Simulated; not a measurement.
# BSi2H3: results and run times by method

BSi2H3 (SMILES B=[SiH][SiH]) has 6 atoms, and is taken here as neutral and with spin multiplicity 3, which need not be its ground state. A run at the r²SCAN-D4/def2-SVP level (65 basis functions) needed 19 s, on 1 thread of an Intel Xeon at 2.5 GHz (Skylake/Cascade Lake). Every run below took under a minute.

Neighbour distances: Si–Si 2.27 Å, B–Si 1.85 Å, Si–H 1.50 to 1.51 Å, B–H 1.17 Å. Single points, run with an electronic-structure code. Settings: unrestricted. Each run used 1 thread of an Intel Xeon at 2.5 GHz (Skylake/Cascade Lake).
- r²SCAN-D4 (def2-SVP, 65 functions; no search from other starts): 19 s; energy −605.16651 hartree
- HF (STO-3G, 26 functions): 11 s; energy −597.10683 hartree

No cost ratio is given, since the runs differ in settings. ⟨S²⟩ of the unrestricted determinant reaches 2.31, against 2.00 for a pure spin state. A busy host probably lengthened the runs of r²SCAN-D4/def2-SVP and HF/STO-3G.

The r²SCAN-D4/def2-SVP run was launched with `dft run input.yaml --threads 1 --pin off --max-ram 2610MiB --events-out events.jsonl --progress --plain --runs-dir runs`.

Each time is the wall time of a single run on a host shared with other jobs, which makes it rough. The times of the program are those of a development build of December 2026. Unless noted, its times include a search for a lower state from other starts. Results belong to these settings; their convergence is not shown here.
